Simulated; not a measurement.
# LiSiNH4 at 6 levels of theory: results, times and hardware

LiSiNH4 has 7 atoms, and is taken here as neutral and with spin multiplicity 1. A run at the CCSD(T)/def2-TZVPP level (148 basis functions) needed 11 s, on 2 threads of an Arm Neoverse V2. Every run below took under a minute.

Neighbour distances include: Si–N 1.91 Å, Li–Si 2.35 Å, Li–N 1.91 Å, Si–H 1.51 Å. Single points, computed with an electronic-structure code. Settings: def2-TZVPP (148 functions). Hardware for each run: 2 threads of an Arm Neoverse V2.

| Method | Energy (hartree) | Correlation energy (hartree) | HOMO–LUMO gap (eV) | Wall time | Notes |
| --- | --- | --- | --- | --- | --- |
| PBE-D4 | −353.97174 | – | – | 1.2 s |  |
| r²SCAN-D4 | −354.14858 | – | – | 2.2 s |  |
| B3LYP-D4 | −354.25488 | – | – | 1.6 s |  |
| PBE0-D4 | −354.00821 | – | 3.93 | 1.4 s |  |
| ωB97M-V | −354.15488 | – | – | 6.0 s |  |
| CCSD(T) | −353.64145 | −0.44167 | – | 11 s | 6 frozen orbitals |

With matching settings and hardware, r²SCAN-D4 took about 1.9 times as long as PBE-D4, ωB97M-V about 5.0 times and CCSD(T) about 8.8 times.

The CCSD(T) run was launched with `dft run in.yaml --threads 2 --pin off --events-out ev --progress --plain --max-ram 4352MiB`.

Each time is the wall time of a single run on a shared host, where other jobs can slow it. The times of the program are those of a development build of December 2026. Unless noted, its times include a search for a lower state from other starts. Results belong to these settings; their convergence is not shown here.
